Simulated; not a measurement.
# Bi3O at 2 levels of theory: results, times and hardware

The system is a crystal of composition Bi3O. A run at the r²SCAN level (8 atoms, 8×8×4 k mesh) needed 69 s, on 1 thread of an Arm Neoverse V1.

Cell: 8 atoms, space group P4/nmm, edges of 4.027, 4.027 and 12.888 Å, angles of 90°, 26.12 Å³ per atom. Single points with forces and stress, run with an electronic-structure code. Settings: no spin polarisation. Each one ran with 1 thread of an Arm Neoverse V1.

| Method | Basis | k mesh | Gap (eV) | Pressure (GPa) | Largest force (eV/Å) | Wall time |
| --- | --- | --- | --- | --- | --- | --- |
| PBE | PAW, 420 eV | 6×6×2 | none | 0.0 | 0.052 | 15 s |
| r²SCAN | PAW, 500 eV | 8×8×4 | none | −1.8 | 0.334 | 69 s |

No ratio is drawn from the two times, since the runs differ in settings.

The r²SCAN run was launched with `dft run input.yaml --threads 1 --pin off --max-ram 2560MiB --backend cpu --events-out ev --progress --plain --runs-dir out`.

Times are wall-clock times, each measured once on a shared host, where other jobs can slow it. The program was a development build of December 2026, and later builds may differ in speed. Results belong to these settings; their convergence is not shown here.
